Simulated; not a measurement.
Mg32ZnS32: results and run times by method

The system is a supercell of composition Mg32ZnS32 with a charge of +2 per cell. A run at the HSE06 level (65 atoms, 1×1×1 shifted k mesh) finished in 17 s, on one NVIDIA GB200 GPU and 8 threads of an Arm Neoverse V2. Every run below took under a minute.

Cell: 65 atoms, edges of 11.303 Å, angles of 90°, 22.22 Å³ per atom. Single point with forces, populations and analysis of states, run with an electronic-structure code. Settings: plane waves to 420 eV with PAW; a 1×1×1 shifted k mesh; no spin polarisation; symmetry off. HSE06 took 17 s on one NVIDIA GB200 GPU and 8 threads of an Arm Neoverse V2. Result: gap 3.90 eV, largest force 0.094 eV/Å.

Another structure of this composition, at the start: 65 atoms, edges of 10.364 Å, angles of 90°, 17.13 Å³ per atom. Relaxation of the atoms, computed with an electronic-structure code. Further output: populations. Settings: plane waves to 420 eV with PAW; a 1×1×1 shifted k mesh; no spin polarisation; symmetry off. PBEsol took 4.1 s on one NVIDIA GB200 GPU and 8 threads of an Arm Neoverse V2. Result: gap 3.24 eV.

The HSE06 run was launched with:
    dft run in.yaml --threads 8 --pin off --max-ram 118750MiB --runs-dir r --events-out ev --progress --plain --backend cuda --devices 0, --max-vram 170GiB

Times are wall-clock times, each measured once on a host shared with other jobs, which makes it rough. Other jobs may have used the GPU too. The times of the program are those of a development build of December 2026. Gaps lie between the cell's highest filled and lowest empty level on the k mesh. Results belong to these settings; their convergence is not shown here.
